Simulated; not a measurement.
# CsLiCl2 at 2 levels of theory: results, times and hardware

The system is a crystal of composition CsLiCl2. A relaxation of cell and atoms at the r²SCAN+rVV10 level (8 atoms, 6×6×2 k mesh) finished in 47 s, on 2 threads of an AMD EPYC 7R13 (Zen 3).

Starting cell: 8 atoms, space group P6_3/mmc, edges of 4.082, 4.082 and 14.672 Å, angles of 90°, 90° and 120°, 26.47 Å³ per atom. Relaxation of cell and atoms, run with an electronic-structure code. Settings: plane waves to 500 eV with PAW; a 6×6×2 k mesh; no spin polarisation. r²SCAN+rVV10 took 47 s on 2 threads of an AMD EPYC 7R13 (Zen 3). Result: relaxed volume 26.67 Å³/atom, gap 5.01 eV.

Starting cell: 8 atoms, space group P6_3/mmc, edges of 4.075, 4.075 and 15.795 Å, angles of 90°, 90° and 120°, 28.39 Å³ per atom. Relaxation of cell and atoms, computed with an electronic-structure code. Settings: plane waves to 420 eV with PAW; a 6×6×2 k mesh; no spin polarisation. PBEsol took 9.1 s on 2 threads of an AMD EPYC 7R13 (Zen 3). Result: relaxed volume 26.47 Å³/atom, gap 4.42 eV.

The r²SCAN+rVV10 run was launched with `dft run input.yaml --threads 2 --pin off --max-ram 20275MiB --backend cpu --events-out ev --progress --plain --runs-dir out`.

Each time is the wall time of a single run on a host shared with other jobs, which makes it rough. The times of the program are those of a development build of December 2026. Gaps are read on the k mesh, which can miss the band edges. The results hold for the settings shown, and need not be converged.
